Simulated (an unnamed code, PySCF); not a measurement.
BH4O at 17 levels of theory: results, times and hardware

BH4O has 6 atoms, and is taken here as neutral and with spin multiplicity 2. A run at the full CI/STO-3G level (14 basis functions) needed 5.1 s in the unnamed code, on 1 thread of an Arm Neoverse V2.

Neighbour distances: B–O 1.51 Å, O–H 0.96 Å, B–H 1.22 to 1.25 Å. Single points, run with the unnamed code. Settings: STO-3G (14 functions); unrestricted. Each one ran with 1 thread of an Arm Neoverse V2.

Method    Energy (hartree)  Correlation energy (hartree)  Wall time  Notes
PBE       −100.91603        –                             1.3 s
revPBE    −101.02600        –                             1.3 s
r²SCAN    −100.99882        –                             2.8 s
HF        −100.46792        –                             0.06 s
BHLYP     −100.99071        –                             1.2 s
PBE0      −100.93200        –                             1.2 s
ωB97M-V   −101.01424        –                             18 s
B2PLYP    −100.87508        –                             1.3 s      2 frozen orbitals
MP2       −100.53965        −0.07173                      0.08 s     2 frozen orbitals
RPA@PBE   −100.64847        −0.21328                      1.6 s      2 frozen orbitals
CCSD(T)   −100.57448        −0.10656                      0.14 s     2 frozen orbitals
CCSDT     −100.57504        −0.10712                      0.46 s     2 frozen orbitals
CCSDT(Q)  −100.57511        −0.10718                      0.66 s     2 frozen orbitals
CCSDTQ    −100.57512        −0.10720                      25 s       2 frozen orbitals
full CI   −100.57513        –                             5.1 s      2 frozen orbitals

No ratio to PBE is drawn for the higher levels, because of different settings or searches for a lower state. CCSDTQ lies 0.64 millihartree below CCSD(T).

The geometry is the same as above. Single points, run with PySCF 2.14.0. Settings: STO-6G (14 functions); unrestricted. Each one ran with 1 thread of an Arm Neoverse V1.

Method   Energy (hartree)  Correlation energy (hartree)  Dipole (D)  Notes
PBE      −101.89521        –                             2.78
r²SCAN   −101.98074        –                             2.89
B3LYP    −102.02987        –                             2.95
B2PLYP   −101.85290        –                             –           2 frozen orbitals
MP2      −101.51089        −0.07206                      –           2 frozen orbitals
CISD     −101.53904        −0.10021                      –           2 frozen orbitals
CCSD(T)  −101.54604        −0.10721                      –           2 frozen orbitals
CCSDT    −101.54661        −0.10778                      –           2 frozen orbitals

CCSDT lies 0.57 millihartree below CCSD(T).

The full CI/STO-3G run was launched with:
    dft run molecule.yaml --threads 1 --pin off --max-ram 2610MiB --events-out events.jsonl --progress --plain --runs-dir runs

Times are wall-clock times, each measured once on a shared host, where other jobs can slow it. The unnamed code was a development build of December 2026, and later builds may differ in speed. Unless noted, its times include a search for a lower state from other starts. Results belong to these settings; their convergence is not shown here.
